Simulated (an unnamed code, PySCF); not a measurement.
# Timings for C4H11NO: r²SCAN, CCSD(T) and more

C4H11NO (SMILES COCCCN) has 17 atoms, and is taken here as neutral and with spin multiplicity 1. A run at the CCSD(T)/def2-SVP level (139 basis functions) finished in 38 s in the unnamed code, on 2 threads of an Arm Neoverse V2.

Neighbour distances include: C–O 1.40 to 1.41 Å, C–N 1.46 Å, C–C 1.52 to 1.54 Å, N–H 1.02 Å. Single points, computed with the unnamed code. Each one ran with 2 threads of an Arm Neoverse V2.
- MP2 (def2-TZVPP, 340 functions; 6 frozen orbitals): 11 s; energy −288.43267 hartree, correlation energy −1.15471 hartree
- CCSD(T) (def2-SVP, 139 functions; 6 frozen orbitals): 38 s; energy −287.98030 hartree, correlation energy −1.02916 hartree

No cost ratio is given, since the runs differ in settings.

Another geometry was used too. Neighbour distances include: C–O 1.40 to 1.41 Å, C–N 1.45 Å, C–C 1.52 to 1.53 Å, N–H 1.01 Å. Single point with fields on a grid, computed with PySCF 2.14.0 (with in-house routines). Settings: def2-TZVP (252 functions); density fitting; M06-2X. Result: energy −288.97687 hartree, HOMO–LUMO gap 9.95 eV, dipole 1.07 D.

Another geometry was used too. Neighbour distances include: C–O 1.40 to 1.41 Å, C–N 1.46 Å, C–C 1.52 to 1.53 Å, N–H 1.01 to 1.02 Å. Single point, computed with the unnamed code. Settings: def2-SVP (139 functions); no search from other starts. r²SCAN-D4 took 2.4 s on 2 threads of an Arm Neoverse V2. Result: energy −288.61112 hartree, HOMO–LUMO gap 6.86 eV.

The CCSD(T)/def2-SVP run was launched with `dft run input.yaml --threads 2 --pin off --max-ram 5220MiB --events-out events.jsonl --progress --plain --runs-dir runs`.

Each time is the wall time of a single run on a shared host, where other jobs can slow it. The times of the unnamed code are those of a development build of December 2026. Unless noted, its times include a search for a lower state from other starts. The results hold for the settings shown, and need not be converged.
